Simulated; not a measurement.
# How long does MP2 take for W3P3?

W3P3 has 6 atoms, and is taken here as neutral and with spin multiplicity 2. A run at the MP2/def2-TZVP level (231 basis functions) finished in 14 s, on 4 threads of an Arm Neoverse V2, building on an earlier run. Every run below took under five minutes.

Neighbour distances: W–W 2.45 to 2.48 Å, W–P 2.32 to 2.36 Å. Single points, run with an electronic-structure code. Settings: def2-TZVP (231 functions); unrestricted; no search from other starts; core potential; started from an earlier run. Each run used 4 threads of an Arm Neoverse V2.
- PBE-D4 (also forces): 39 s; energy −1225.13588 hartree, dipole 4.23 D
- B97M-V: 2.2 min; energy −1225.13113 hartree
- r²SCAN-D4: 77 s; energy −1225.46020 hartree
- LC-ωPBE: 34 s; energy −1225.00846 hartree
- PBE0-D4: 29 s; energy −1225.00749 hartree
- MP2 (15 frozen orbitals): 14 s; energy −1222.99099 hartree, correlation energy −1.68466 hartree

No ratio to PBE-D4 is drawn for the higher levels, since the runs differ in settings. ⟨S²⟩ of the unrestricted determinant reaches 3.15, against 0.75 for a pure spin state.

The MP2 run was launched with `dft run in.yaml --threads 4 --pin off --events-out ev --progress --plain --max-ram 4787MiB`.

Times are wall-clock times, each measured once on a shared host, where other jobs can slow it. The program was a development build of December 2026, and later builds may differ in speed. Results belong to these settings; their convergence is not shown here.
